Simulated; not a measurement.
# C6H17GeN at 3 levels of theory: results, times and hardware

C6H17GeN has 25 atoms, and is taken here as neutral and with spin multiplicity 3, which need not be its ground state. A run at the PBE0-D4/def2-TZVP level (367 basis functions) needed 45 s, on 4 threads of an Arm Neoverse V1. Every run below took under a minute.

Neighbour distances include: Ge–N 1.87 Å, Ge–C 1.97 to 1.98 Å, C–N 1.46 Å, C–C 1.53 to 1.54 Å. Single points, computed with an electronic-structure code. Settings: def2-TZVP (367 functions); unrestricted; no search from other starts. Each one ran with 4 threads of an Arm Neoverse V1.
- PBE-D4 (started from an earlier run): 16 s; energy −2369.86971 hartree
- r²SCAN-D4 (started from an earlier run): 34 s; energy −2370.38836 hartree
- PBE0-D4: 45 s; energy −2369.96272 hartree

No ratio to PBE-D4 is drawn for r²SCAN-D4 or PBE0-D4, because of different settings or a start from an earlier run.

The PBE0-D4 run was launched with `dft run in.yaml --threads 4 --pin off --events-out ev --progress --plain --max-ram 6963MiB`.

Times are wall-clock times, each measured once on a shared host, where other jobs can slow it. The times of the program are those of a development build of December 2026. Results belong to these settings; their convergence is not shown here.
